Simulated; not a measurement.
# The cost of calculations on LaSc3N4

The system is a crystal of composition LaSc3N4. A run at the HSE06 level (8 atoms, 4×4×2 k mesh) finished in 2.0 min, on 4 threads of an Arm Neoverse V2.

Cell: 8 atoms, space group Pm, edges of 5.291, 3.682 and 6.517 Å, angles of 90°, 89.7° and 90°, 15.87 Å³ per atom. Single points with forces, stress and bands on a path, computed with an electronic-structure code. Settings: no spin polarisation. Each one ran with 4 threads of an Arm Neoverse V2.

| Method | Basis | k mesh | Gap (eV) | Pressure (GPa) | Largest force (eV/Å) | Wall time | Notes |
| --- | --- | --- | --- | --- | --- | --- | --- |
| PBE | PAW, 420 eV | 6×8×4 | 1.86 | 1.1 | 0.070 | 19 s |  |
| r²SCAN | PAW, 500 eV | 6×8×4 | 2.15 | 0.0 | 0.003 | 30 s | also fields on a grid |
| HSE06 | PAW, 420 eV | 4×4×2 | 2.84 | −0.9 | 0.124 | 2.0 min |  |
| PBE0 | PAW, 420 eV | 4×4×2 | 3.56 | −0.9 | 0.125 | 2.1 min | also fields on a grid |

No ratio to PBE is drawn for r²SCAN, HSE06 or PBE0, since the runs differ in settings.

Starting cell: 8 atoms, space group Pm, edges of 5.322, 3.693 and 6.519 Å, angles of 90°, 89.7° and 90°, 16.02 Å³ per atom. Relaxation of cell and atoms, run with an electronic-structure code. Settings: plane waves to 500 eV with PAW; a 4×6×4 k mesh; no spin polarisation. r²SCAN took 82 s on 4 threads of an Arm Neoverse V2. Result: relaxed volume 15.87 Å³/atom, gap 2.15 eV.

The HSE06 run was launched with `dft run input.yaml --threads 4 --pin off --max-ram 6451MiB --backend cpu --events-out ev --progress --plain --runs-dir out`.

Each time is the wall time of a single run on a shared host, where other jobs can slow it. The times of the program are those of a development build of December 2026. Gaps are read on the k mesh, which can miss the band edges. The results hold for the settings shown, and need not be converged.
